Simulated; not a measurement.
What r²SCAN and CCSD(T) cost for GaB2H6O2

GaB2H6O2 (SMILES BOB[OH+][GaH2]) has 11 atoms, and is taken here with a charge of +1 and with spin multiplicity 1. A run at the CCSD(T)/def2-SVP level (118 basis functions) took 18 s, on 2 threads of an Arm Neoverse V2. Every run below took under a minute.

Neighbour distances include: Ga–O 2.01 Å, B–O 1.31 to 1.44 Å, Ga–H 1.54 Å, O–H 0.98 Å. Single points, run with an electronic-structure code. Hardware for each run: 2 threads of an Arm Neoverse V2.

Method   Basis                       Energy (hartree)  Correlation energy (hartree)  HOMO–LUMO gap (eV)  Wall time  Notes
PBE0     def2-SVPD (172 functions)   −2127.58651       –                             6.14                6.3 s      also forces
MP2      def2-TZVPP (256 functions)  −2126.70625       −0.88155                      –                   6.9 s      13 frozen orbitals
CCSD(T)  def2-SVP (118 functions)    −2126.12464       −0.78724                      –                   18 s       13 frozen orbitals

No ratio to PBE0/def2-SVPD is drawn for MP2/def2-TZVPP or CCSD(T)/def2-SVP, since the runs differ in settings.

Another geometry was used too. Neighbour distances include: Ga–O 2.01 Å, B–O 1.28 to 1.46 Å, Ga–H 1.55 Å, O–H 0.97 Å. Single point, computed with an electronic-structure code. Settings: def2-SVP (118 functions); no search from other starts. r²SCAN-D4 took 2.5 s on 2 threads of an Arm Neoverse V2. Result: energy −2127.93183 hartree, HOMO–LUMO gap 4.34 eV.

The CCSD(T)/def2-SVP run was launched with:
    dft run input.yaml --threads 2 --pin off --max-ram 4350MiB --events-out events.jsonl --progress --plain --runs-dir runs

Each time is the wall time of a single run on a shared host, where other jobs can slow it. The times of the program are those of a development build of December 2026. Unless noted, its times include a search for a lower state from other starts. The results hold for the settings shown, and need not be converged.
